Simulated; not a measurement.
# How long does CCSD(T) take for CH2FGaIn?

CH2FGaIn has 6 atoms, and is taken here as neutral and with spin multiplicity 2. A run at the CCSD(T)/def2-SVP level (96 basis functions) finished in 46 s, on 2 threads of an Arm Neoverse V2. Every run below took under a minute.

Neighbour distances include: In–Ga 3.21 Å, In–F 2.31 Å, In–C 2.35 Å, Ga–F 1.91 Å. Single points, run with an electronic-structure code. Settings: unrestricted; core potential. Hardware for each run: 2 threads of an Arm Neoverse V2.

| Method | Basis | Energy (hartree) | Correlation energy (hartree) | Dipole (D) | Wall time | Notes |
| --- | --- | --- | --- | --- | --- | --- |
| PBE0 | def2-TZVPD (205 functions) | −2253.83617 | – | 1.49 | 15 s | also forces |
| MP2 | def2-TZVPP (188 functions) | −2251.91762 | −0.89659 | – | 19 s | 15 frozen orbitals |
| CCSD(T) | def2-SVP (96 functions) | −2251.22556 | −0.62770 | – | 46 s | 15 frozen orbitals |

No ratio to PBE0/def2-TZVPD is drawn for MP2/def2-TZVPP or CCSD(T)/def2-SVP, since the runs differ in settings.

The CCSD(T)/def2-SVP run was launched with `dft run input.yaml --threads 2 --pin off --max-ram 4350MiB --events-out events.jsonl --progress --plain --runs-dir runs`.

Each time is the wall time of a single run on a host shared with other jobs, which makes it rough. The times of the program are those of a development build of December 2026. Unless noted, its times include a search for a lower state from other starts. Results belong to these settings; their convergence is not shown here.
